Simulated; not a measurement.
# SnPH2O: results and run times by method

SnPH2O (SMILES [OH+]1[PH]#[Sn]1) has 5 atoms, and is taken here with a charge of +1 and with spin multiplicity 1. A run at the CCSD(T)/def2-TZVPP level (151 basis functions) finished in 91 s, on 1 thread of an Intel Xeon at 2.5 GHz (Skylake/Cascade Lake). Every run below took under five minutes.

Neighbour distances include: Sn–P 2.49 Å, Sn–O 2.35 Å, P–O 1.78 Å, P–H 1.45 Å. Single points, run with an electronic-structure code. Hardware for each run: 1 thread of an Intel Xeon at 2.5 GHz (Skylake/Cascade Lake).

| Method | Basis | Energy (hartree) | HOMO–LUMO gap (eV) | Wall time | Notes |
| --- | --- | --- | --- | --- | --- |
| r²SCAN-D4 | def2-SVP (68 functions) | −631.66218 | 2.25 | 4.2 s | no search from other starts; core potential |
| HF | STO-3G (43 functions) | −6375.03628 | – | 2.2 s |  |

No ratio is drawn from the two times, since the runs differ in settings. A busy host probably lengthened the run of HF/STO-3G.

Another geometry was used too. Neighbour distances include: Sn–P 2.59 Å, Sn–O 2.24 Å, P–O 1.82 Å, P–H 1.45 Å. Single point, run with an electronic-structure code. Settings: def2-TZVPP (151 functions); core potential. CCSD(T) (10 frozen orbitals) took 91 s on 1 thread of an Intel Xeon at 2.5 GHz (Skylake/Cascade Lake). Result: energy −630.64131 hartree, correlation energy −0.71334 hartree.

The CCSD(T)/def2-TZVPP run was launched with `dft run input.yaml --threads 1 --pin off --max-ram 2610MiB --events-out events.jsonl --progress --plain --runs-dir runs`.

Times are wall-clock times, each measured once on a host shared with other jobs, which makes it rough. The program was a development build of December 2026, and later builds may differ in speed. Unless noted, its times include a search for a lower state from other starts. Results belong to these settings; their convergence is not shown here.
